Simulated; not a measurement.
# What PBE and CCSD(T) cost for CH7MoN3O

CH7MoN3O (SMILES C[O][Mo](=[NH])(=[NH])[NH2]) has 13 atoms, and is taken here as neutral and with spin multiplicity 1. A run at the CCSD(T)/def2-TZVPP level (309 basis functions) needed 9.0 s, on one NVIDIA H100 GPU and 2 threads of an AMD EPYC 7R13 (Zen 3).

Neighbour distances include: Mo–O 1.88 Å, Mo–N 1.73 to 1.94 Å, C–O 1.40 Å, N–H 1.01 Å. Single points, run with an electronic-structure code. Settings: core potential. Each one ran with one NVIDIA H100 GPU and 2 threads of an AMD EPYC 7R13 (Zen 3).

| Method | Basis | Energy (hartree) | Correlation energy (hartree) | HOMO–LUMO gap (eV) | Dipole (D) | Wall time | Notes |
| --- | --- | --- | --- | --- | --- | --- | --- |
| PBE-D4 | def2-TZVPP (309 functions) | −349.95434 | – | 4.11 | 1.54 | 2.6 s | also forces |
| r²SCAN-D4 | def2-TZVPP (309 functions) | −350.12240 | – | 4.46 | 1.57 | 2.8 s | also forces |
| PBE0-D4 | def2-TZVPP (309 functions) | −349.88947 | – | 6.20 | – | 2.4 s |  |
| ωB97M-V | def2-TZVPP (309 functions) | −350.00266 | – | 10.44 | 1.67 | 4.2 s | also forces |
| ωB97X-V | def2-TZVPP (309 functions) | −350.06931 | – | 10.61 | – | 3.9 s |  |
| B2PLYP | def2-TZVPP (309 functions) | −349.93341 | – | – | – | 2.6 s | 5 frozen orbitals |
| MP2 | def2-QZVPP (576 functions) | −349.62066 | −1.79590 | – | – | 4.1 s | 5 frozen orbitals |
| CCSD(T) | def2-TZVPP (309 functions) | −349.51781 | −1.71175 | – | – | 9.0 s | 5 frozen orbitals |

No ratio to PBE-D4/def2-TZVPP is drawn for the higher levels, because of different settings or a GPU on a shared host.

Neighbour distances include: Mo–O 1.88 Å, Mo–N 1.73 to 1.94 Å, C–O 1.40 Å, N–H 1.01 Å. Single points, run with an electronic-structure code. Settings: def2-TZVPP (309 functions); core potential. Each run used 4 threads of an Arm Neoverse V2.

| Method | Energy (hartree) | Correlation energy (hartree) | HOMO–LUMO gap (eV) | Wall time | Notes |
| --- | --- | --- | --- | --- | --- |
| revPBE-D4 | −350.24573 | – | 4.11 | 3.9 s |  |
| RPA@PBE | −350.16147 | −2.44631 | – | 14 s | 5 frozen orbitals |

On like hardware and at like settings, RPA@PBE took about 3.5 times as long as revPBE-D4.

The CCSD(T)/def2-TZVPP run was launched with `dft run in.yaml --threads 2 --pin off --events-out ev --progress --plain --max-ram 22528MiB --backend cuda --devices 0, --max-vram 18GiB`.

Times are wall-clock times, each measured once on a host shared with other jobs, which makes it rough. Other jobs may have used the GPU too. The program was a development build of December 2026, and later builds may differ in speed. Unless noted, its times include a search for a lower state from other starts. The results hold for the settings shown, and need not be converged.
